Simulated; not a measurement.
Timings for C4H8F3N: r²SCAN, CCSD(T) and more

C4H8F3N (SMILES CC(N)CC(F)(F)F) has 16 atoms, and is taken here as neutral and with spin multiplicity 1. A run at the CCSD(T)/def2-SVP level (152 basis functions) took 4.7 min, on 2 threads of an AMD EPYC (Zen 3). Every run below took under five minutes.

Neighbour distances include: C–F 1.36 Å, C–N 1.47 Å, C–C 1.51 to 1.54 Å, N–H 1.03 Å. Single points, computed with an electronic-structure code. Hardware for each run: 2 threads of an AMD EPYC (Zen 3).

Method   Basis                       Energy (hartree)  Correlation energy (hartree)  Wall time  Notes
MP2      def2-TZVPP (360 functions)  −510.76496        −1.64169                      61 s       8 frozen orbitals
CCSD(T)  def2-SVP (152 functions)    −509.89032        −1.37632                      4.7 min    8 frozen orbitals

No cost ratio is given, since the runs differ in settings.

Another geometry was used too. Neighbour distances include: C–F 1.34 Å, C–N 1.45 Å, C–C 1.51 to 1.54 Å, N–H 1.01 to 1.02 Å. Single point, run with an electronic-structure code. Settings: def2-SVP (152 functions); no search from other starts. r²SCAN-D4 took 12 s on 2 threads of an AMD EPYC (Zen 3). Result: energy −510.90461 hartree, HOMO–LUMO gap 7.14 eV.

The CCSD(T)/def2-SVP run was launched with:
    dft run input.yaml --threads 2 --pin off --max-ram 5220MiB --events-out events.jsonl --progress --plain --runs-dir runs

Times are wall-clock times, each measured once on a host shared with other jobs, which makes it rough. The times of the program are those of a development build of December 2026. Unless noted, its times include a search for a lower state from other starts. The results hold for the settings shown, and need not be converged.
